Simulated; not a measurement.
The cost of calculations on C4H11FSi

C4H11FSi (SMILES CC[Si](C)(C)F) has 17 atoms, and is taken here as neutral and with spin multiplicity 3, which need not be its ground state. A run at the PBE0/def2-SVPD level (215 basis functions) finished in 38 s, on 2 threads of an Arm Neoverse V1.

Neighbour distances: Si–F 1.63 Å, Si–C 1.88 to 1.89 Å, C–C 1.54 Å, C–H 1.10 Å. Single point, computed with an electronic-structure code. Settings: def2-SVPD (215 functions); unrestricted. PBE0 took 38 s on 2 threads of an Arm Neoverse V1. Result: energy −547.52527 hartree.

Another geometry was used too. Neighbour distances: Si–F 1.63 Å, Si–C 1.90 to 1.91 Å, C–C 1.53 Å, C–H 1.08 to 1.09 Å. Single point, run with an electronic-structure code. Settings: def2-SVP (143 functions); unrestricted; no search from other starts. r²SCAN-D4 took 9.9 s on 2 threads of an Arm Neoverse V1. Result: energy −547.73533 hartree.

The PBE0/def2-SVPD run was launched with:
    dft run input.yaml --threads 2 --pin off --max-ram 4350MiB --events-out events.jsonl --progress --plain --runs-dir runs

Times are wall-clock times, each measured once on a shared host, where other jobs can slow it. The times of the program are those of a development build of December 2026. Unless noted, its times include a search for a lower state from other starts. Results belong to these settings; their convergence is not shown here.
